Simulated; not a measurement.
The cost of calculations on Si2H2OCl

Si2H2OCl (SMILES [SiH2]O[Si]Cl) has 6 atoms, and is taken here as neutral and with spin multiplicity 2. A run at the CCSD(T)/def2-SVP level (78 basis functions) took 26 s, on 1 thread of an Intel Xeon at 2.5 GHz (Skylake/Cascade Lake). Every run below took under a minute.

Neighbour distances: Si–Cl 2.16 Å, Si–O 1.68 to 1.70 Å, Si–H 1.51 Å. Single points, computed with an electronic-structure code. Settings: unrestricted. Each run used 1 thread of an Intel Xeon at 2.5 GHz (Skylake/Cascade Lake).

Method   Basis                       Energy (hartree)  Correlation energy (hartree)  Dipole (D)  Wall time  Notes
PBE0     def2-TZVPD (190 functions)  −1115.25291       –                             1.23        42 s       also forces
MP2      def2-TZVPP (185 functions)  −1114.14963       −0.61921                      –           44 s       16 frozen orbitals
CCSD(T)  def2-SVP (78 functions)     −1113.58986       −0.52538                      –           26 s       16 frozen orbitals

No ratio to PBE0/def2-TZVPD is drawn for MP2/def2-TZVPP or CCSD(T)/def2-SVP, since the runs differ in settings.

Another geometry was used too. Neighbour distances: Si–Cl 2.08 Å, Si–O 1.62 Å, Si–H 1.45 Å. Single point, run with an electronic-structure code. Settings: def2-SVP (78 functions); unrestricted; no search from other starts. r²SCAN-D4 took 7.2 s on 1 thread of an Intel Xeon at 2.5 GHz (Skylake/Cascade Lake). Result: energy −1115.14726 hartree.

The CCSD(T)/def2-SVP run was launched with:
    dft run input.yaml --threads 1 --pin off --max-ram 2610MiB --events-out events.jsonl --progress --plain --runs-dir runs

Each time is the wall time of a single run on a shared host, where other jobs can slow it. The times of the program are those of a development build of December 2026. Unless noted, its times include a search for a lower state from other starts. The results hold for the settings shown, and need not be converged.
